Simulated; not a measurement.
# What HF and r²SCAN cost for C2H10N2Ti

C2H10N2Ti has 15 atoms, and is taken here as neutral and with spin multiplicity 3, which need not be its ground state. A run at the r²SCAN-D4/def2-SVP level (137 basis functions) took 8.4 s, on 2 threads of an Intel Xeon Platinum 8488C (Sapphire Rapids). Every run below took under ten seconds.

Neighbour distances include: Ti–N 1.97 to 2.01 Å, C–N 1.44 Å, Ti–H 1.69 Å, N–H 1.02 to 1.03 Å. Single points, run with an electronic-structure code. Settings: unrestricted. Each one ran with 2 threads of an Intel Xeon Platinum 8488C (Sapphire Rapids).

| Method | Basis | Energy (hartree) | Wall time | Notes |
| --- | --- | --- | --- | --- |
| r²SCAN-D4 | def2-SVP (137 functions) | −1040.71338 | 8.4 s | no search from other starts |
| HF | STO-3G (48 functions) | −1027.83260 | 1.9 s |  |

No ratio is drawn from the two times, since the runs differ in settings.

The r²SCAN-D4/def2-SVP run was launched with `dft run input.yaml --threads 2 --pin off --max-ram 6090MiB --events-out events.jsonl --progress --plain --runs-dir runs`.

Times are wall-clock times, each measured once on a host shared with other jobs, which makes it rough. The times of the program are those of a development build of December 2026. Unless noted, its times include a search for a lower state from other starts. The results hold for the settings shown, and need not be converged.
